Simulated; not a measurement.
# What HF and r²SCAN cost for GeSiH2O

GeSiH2O (SMILES [O]=[Ge]=[SiH2]) has 5 atoms, and is taken here as neutral and with spin multiplicity 1. A run at the r²SCAN-D4/def2-SVP level (74 basis functions) needed 1.1 s, on 2 threads of an Arm Neoverse V1. Every run below took under ten seconds.

Neighbour distances: Ge–Si 1.71 Å, Ge–O 1.52 Å, Si–H 0.97 Å. Single points, run with an electronic-structure code. Each one ran with 2 threads of an Arm Neoverse V1.
- r²SCAN-D4 (def2-SVP, 74 functions; no search from other starts): 1.1 s; energy −2441.76700 hartree
- HF (STO-3G, 34 functions): 0.14 s; energy −2411.69069 hartree

No cost ratio is given, since the runs differ in settings.

The r²SCAN-D4/def2-SVP run was launched with `dft run input.yaml --threads 2 --pin off --max-ram 4350MiB --events-out events.jsonl --progress --plain --runs-dir runs`.

Each time is the wall time of a single run on a host shared with other jobs, which makes it rough. The times of the program are those of a development build of December 2026. Unless noted, its times include a search for a lower state from other starts. Results belong to these settings; their convergence is not shown here.
